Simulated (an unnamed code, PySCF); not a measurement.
# How long does CCSD(T) take for KH2O?

KH2O has 4 atoms, and is taken here with a charge of +1 and with spin multiplicity 1. A run at the CCSD(T)/def2-TZVPPD level (110 basis functions) took 0.90 s in the unnamed code, on 2 threads of an AMD EPYC 9R45 (Zen 5).

Neighbour distances: K–O 2.63 Å, O–H 0.96 Å. Single points, computed with the unnamed code. Each one ran with 2 threads of an AMD EPYC 9R45 (Zen 5).

| Method | Basis | Energy (hartree) | Correlation energy (hartree) | HOMO–LUMO gap (eV) | Wall time | Notes |
| --- | --- | --- | --- | --- | --- | --- |
| PBE-D4 | def2-TZVPPD (110 functions) | −675.93922 | – | – | 0.35 s |  |
| revPBE-D4 | def2-TZVPPD (110 functions) | −676.11797 | – | – | 0.35 s |  |
| B97M-V | def2-TZVPPD (110 functions) | −676.06350 | – | – | 1.3 s |  |
| r²SCAN-D4 | def2-TZVPPD (110 functions) | −676.16788 | – | – | 0.60 s |  |
| HF | STO-3G (20 functions) | −668.02690 | – | – | 0.05 s |  |
| HSE06-D4 | def2-TZVPPD (110 functions) | −675.97812 | – | – | 0.45 s |  |
| PBE0-D4 | def2-TZVPPD (110 functions) | −675.98992 | – | 9.24 | 0.40 s |  |
| ωB97M-V | def2-TZVPPD (110 functions) | −676.18873 | – | – | 1.4 s |  |
| B2PLYP | def2-TZVPPD (110 functions) | −676.04501 | – | – | 0.70 s | 6 frozen orbitals |
| MP2 | def2-QZVPPD (202 functions) | −675.59405 | −0.48321 | – | 1.0 s | 6 frozen orbitals |
| CCSD(T) | def2-TZVPPD (110 functions) | −675.53835 | −0.44211 | – | 0.90 s | 6 frozen orbitals |

On like hardware and at like settings, ωB97M-V/def2-TZVPPD took about 1.1 times as long as B97M-V/def2-TZVPPD. No ratio to B97M-V/def2-TZVPPD is drawn for the other higher levels, because of different settings or a very short run.

Another geometry was used too. Neighbour distances: K–O 2.58 Å, O–H 0.97 Å. Single points, computed with PySCF 2.14.0 (with in-house routines). Settings: def2-TZVP (76 functions); density fitting. Hardware for each run: 1 thread of an Arm Neoverse V1.

| Method | Energy (hartree) | HOMO–LUMO gap (eV) |
| --- | --- | --- |
| PBE-D3(BJ) | −675.93584 | 6.80 |
| r²SCAN-D3(BJ) | −676.16458 | 8.13 |
| HF | −675.09260 | 15.64 |
| PBE0-D3(BJ) | −675.98685 | 9.31 |

No ratio to PBE-D3(BJ) is drawn for r²SCAN-D3(BJ) or PBE0-D3(BJ), because of different settings or a very short run.

The CCSD(T)/def2-TZVPPD run was launched with `dft run in.yaml --threads 2 --pin off --events-out ev --progress --plain --max-ram 5222MiB`.

Each time is the wall time of a single run on a shared host, where other jobs can slow it. The times of the unnamed code are those of a development build of December 2026. Unless noted, its times include a search for a lower state from other starts. The results hold for the settings shown, and need not be converged.
